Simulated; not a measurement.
# The cost of calculations on CH6OSi

CH6OSi (SMILES C[OH+][SiH2]) has 9 atoms, and is taken here with a charge of +1 and with spin multiplicity 2. A run at the r²SCAN-D4/def2-SVP level (76 basis functions) took 1.6 s, on 1 thread of an Intel Xeon 6975P-C (Granite Rapids).

Neighbour distances include: Si–O 1.84 Å, C–O 1.44 Å, Si–H 1.45 Å, O–H 0.97 Å. Single points, run with an electronic-structure code. Settings: unrestricted. Hardware for each run: 1 thread of an Intel Xeon 6975P-C (Granite Rapids).

| Method | Basis | Energy (hartree) | Wall time | Notes |
| --- | --- | --- | --- | --- |
| r²SCAN-D4 | def2-SVP (76 functions) | −405.82543 | 1.6 s | no search from other starts |
| HF | STO-3G (25 functions) | −400.14317 | 0.12 s |  |

No ratio is drawn from the two times, since the runs differ in settings.

The r²SCAN-D4/def2-SVP run was launched with `dft run input.yaml --threads 1 --pin off --max-ram 2610MiB --events-out events.jsonl --progress --plain --runs-dir runs`.

Each time is the wall time of a single run on a host shared with other jobs, which makes it rough. The program was a development build of December 2026, and later builds may differ in speed. Unless noted, its times include a search for a lower state from other starts. Results belong to these settings; their convergence is not shown here.
